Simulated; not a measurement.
# The cost of calculations on C10H18O4

C10H18O4 (SMILES CCC(CC(C)C(=O)OC)C(=O)OC) has 32 atoms, and is taken here as neutral and with spin multiplicity 1. A run at the RPA@PBE/def2-SVP level (286 basis functions) finished in 30 s, on 6 threads of an Intel Xeon at 2.5 GHz, building on an earlier run. Every run below took under a minute.

Neighbour distances: C–O 1.22 to 1.43 Å, C–C 1.52 to 1.55 Å, C–H 1.10 to 1.11 Å. Single points, computed with an electronic-structure code. Hardware for each run: 6 threads of an Intel Xeon at 2.5 GHz.

| Method | Basis | Energy (hartree) | Correlation energy (hartree) | HOMO–LUMO gap (eV) | Dipole (D) | Wall time | Notes |
| --- | --- | --- | --- | --- | --- | --- | --- |
| PBE-D4 | def2-SVP (286 functions) | −691.50934 | – | 5.16 | – | 14 s | no search from other starts; started from an earlier run |
| r²SCAN-D4 | def2-TZVP (542 functions) | −692.72222 | – | 5.70 | 2.49 | 49 s | no search from other starts; started from an earlier run; also forces |
| HF | STO-3G (88 functions) | −679.94096 | – | 17.25 | – | 3.6 s | no search from other starts |
| HSE06 | 6-31G (162 functions) | −691.77488 | – | – | 2.23 | 13 s | also forces |
| PBE0-D4 | def2-SVP (286 functions) | −691.56130 | – | 7.95 | – | 23 s | no search from other starts; started from an earlier run |
| MP2 | def2-SVP (286 functions) | −690.25005 | −2.12781 | – | – | 28 s | 14 frozen orbitals; no search from other starts; started from an earlier run |
| RPA@PBE | def2-SVP (286 functions) | −691.37345 | −3.37685 | – | – | 30 s | 14 frozen orbitals; no search from other starts; started from an earlier run |

No ratio to PBE-D4/def2-SVP is drawn for the higher levels, because of different settings or a start from an earlier run.

The RPA@PBE/def2-SVP run was launched with `dft run in.yaml --threads 6 --pin off --events-out ev --progress --plain --max-ram 7833MiB`.

Times are wall-clock times, each measured once on a shared host, where other jobs can slow it. The times of the program are those of a development build of December 2026. Unless noted, its times include a search for a lower state from other starts. Results belong to these settings; their convergence is not shown here.
